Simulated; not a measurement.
How long does CCSD(T) take for CH6BClSi?

CH6BClSi has 10 atoms, and is taken here as neutral and with spin multiplicity 1. A run at the CCSD(T)/def2-TZVPP level (230 basis functions) needed 1.9 min, on 2 threads of an Arm Neoverse V2. Every run below took under five minutes.

Neighbour distances include: C–Cl 1.82 Å, B–Cl 2.22 Å, Si–C 1.92 Å, B–Si 2.02 Å. Single points, run with an electronic-structure code. Each run used 2 threads of an Arm Neoverse V2.

Method     Basis                       Energy (hartree)  Correlation energy (hartree)  HOMO–LUMO gap (eV)  Dipole (D)  Wall time  Notes
BLYP-D4    def2-TZVPP (230 functions)  −816.22437        –                             4.66                –           3.2 s
revPBE-D4  def2-TZVPP (230 functions)  −816.12038        –                             4.65                –           2.9 s
B97M-V     def2-TZVPP (230 functions)  −816.07755        –                             5.20                –           15 s
r²SCAN-D4  def2-TZVPP (230 functions)  −816.15895        –                             5.15                2.27        7.0 s      also forces
BHLYP-D4   def2-TZVPP (230 functions)  −816.22833        –                             8.95                –           4.0 s
HSE06-D4   def2-TZVPP (230 functions)  −815.88546        –                             6.01                –           4.5 s
PBE0-D4    def2-TZVPP (230 functions)  −815.90513        –                             6.79                –           4.1 s
B2PLYP     def2-TZVPP (230 functions)  −815.93719        –                             –                   –           7.5 s      12 frozen orbitals
MP2        def2-QZVPP (434 functions)  −815.14789        −0.64906                      –                   –           30 s       12 frozen orbitals
RPA@PBE    def2-TZVPP (230 functions)  −815.49858        −1.07477                      –                   –           7.0 s      12 frozen orbitals
CCSD(T)    def2-TZVPP (230 functions)  −815.16258        −0.68846                      –                   –           1.9 min    12 frozen orbitals

With matching settings and hardware, B2PLYP/def2-TZVPP took about 2.4 times as long as BLYP-D4/def2-TZVPP, RPA@PBE/def2-TZVPP about 2.2 times and CCSD(T)/def2-TZVPP about 35 times. No ratio to BLYP-D4/def2-TZVPP is drawn for r²SCAN-D4/def2-TZVPP or MP2/def2-QZVPP, since the runs differ in settings.

The CCSD(T)/def2-TZVPP run was launched with:
    dft run in.yaml --threads 2 --pin off --events-out ev --progress --plain --max-ram 4352MiB

Each time is the wall time of a single run on a shared host, where other jobs can slow it. The program was a development build of December 2026, and later builds may differ in speed. Unless noted, its times include a search for a lower state from other starts. The results hold for the settings shown, and need not be converged.
